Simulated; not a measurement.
How long does RPA@PBE take for W3?

W3 has 3 atoms, and is taken here as neutral and with spin multiplicity 5, which need not be its ground state. A run at the RPA@PBE/def2-TZVP level (120 basis functions) took 4.8 s, on 4 threads of an Arm Neoverse V2, building on an earlier run. Every run below took under a minute.

Neighbour distances: W–W 2.27 to 2.53 Å. Single points, computed with an electronic-structure code. Settings: def2-TZVP (120 functions); unrestricted; no search from other starts; core potential; started from an earlier run. Each run used 4 threads of an Arm Neoverse V2.

Method      Energy (hartree)  Correlation energy (hartree)  Wall time  Notes
PBE-D4      −201.22526        –                             3.6 s
revPBE-D4   −201.32391        –                             3.3 s
r²SCAN-D4   −201.17287        –                             8.5 s
BHLYP-D4    −200.61195        –                             10 s
r²SCANh-D4  −201.09240        –                             11 s
ωB97M-V     −200.72045        –                             50 s
PBE-QIDH    −200.62313        –                             8.5 s      no frozen orbitals
RPA@PBE     −200.36854        −1.61890                      4.8 s      no frozen orbitals

No ratio to PBE-D4 is drawn for the higher levels, because of a start from an earlier run. ⟨S²⟩ of the unrestricted determinant reaches 7.89, against 6.00 for a pure spin state.

The RPA@PBE run was launched with:
    dft run in.yaml --threads 4 --pin off --events-out ev --progress --plain --max-ram 3916MiB

Times are wall-clock times, each measured once on a shared host, where other jobs can slow it. The program was a development build of December 2026, and later builds may differ in speed. The results hold for the settings shown, and need not be converged.
